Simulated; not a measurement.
# Ti3Si at 3 levels of theory: results, times and hardware

Ti3Si has 4 atoms, and is taken here as neutral and with spin multiplicity 3, which need not be its ground state. A run at the PBE0-D4/def2-TZVP level (172 basis functions) finished in 40 s, on 4 threads of an Arm Neoverse V1. Every run below took under a minute.

Neighbour distances: Ti–Ti 2.44 to 2.86 Å, Ti–Si 2.47 to 2.51 Å. Single points, computed with an electronic-structure code. Settings: def2-TZVP (172 functions); unrestricted; no search from other starts. Hardware for each run: 4 threads of an Arm Neoverse V1.
- PBE-D4 (started from an earlier run): 19 s; energy −2836.95655 hartree
- r²SCAN-D4 (started from an earlier run): 57 s; energy −2837.61181 hartree
- PBE0-D4: 40 s; energy −2836.98186 hartree

No ratio to PBE-D4 is drawn for r²SCAN-D4 or PBE0-D4, because of different settings or a start from an earlier run. ⟨S²⟩ of the unrestricted determinant reaches 4.15, against 2.00 for a pure spin state.

The PBE0-D4 run was launched with `dft run in.yaml --threads 4 --pin off --events-out ev --progress --plain --max-ram 4787MiB`.

Each time is the wall time of a single run on a shared host, where other jobs can slow it. The times of the program are those of a development build of December 2026. Results belong to these settings; their convergence is not shown here.
